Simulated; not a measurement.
C6H8FN at 2 levels of theory: results, times and hardware

C6H8FN (SMILES N#CC1CCC(F)C1) has 16 atoms, and is taken here as neutral and with spin multiplicity 3, which need not be its ground state. A run at the PBE0/def2-SVPD level (227 basis functions) took 79 s, on 2 threads of an Arm Neoverse V1. Every run below took under five minutes.

Neighbour distances: C–F 1.40 Å, C–N 1.17 Å, C–C 1.47 to 1.57 Å, C–H 1.11 Å. Single point, computed with an electronic-structure code. Settings: def2-SVPD (227 functions); unrestricted. PBE0 took 79 s on 2 threads of an Arm Neoverse V1. Result: energy −387.10496 hartree.

Another geometry was used too. Neighbour distances: C–F 1.38 Å, C–N 1.14 Å, C–C 1.44 to 1.54 Å, C–H 1.09 Å. Single point, run with an electronic-structure code. Settings: def2-SVP (152 functions); unrestricted; no search from other starts. r²SCAN-D4 took 27 s on 2 threads of an Arm Neoverse V1. Result: energy −387.28331 hartree.

The PBE0/def2-SVPD run was launched with:
    dft run input.yaml --threads 2 --pin off --max-ram 5220MiB --events-out events.jsonl --progress --plain --runs-dir runs

Times are wall-clock times, each measured once on a host shared with other jobs, which makes it rough. The program was a development build of December 2026, and later builds may differ in speed. Unless noted, its times include a search for a lower state from other starts. The results hold for the settings shown, and need not be converged.
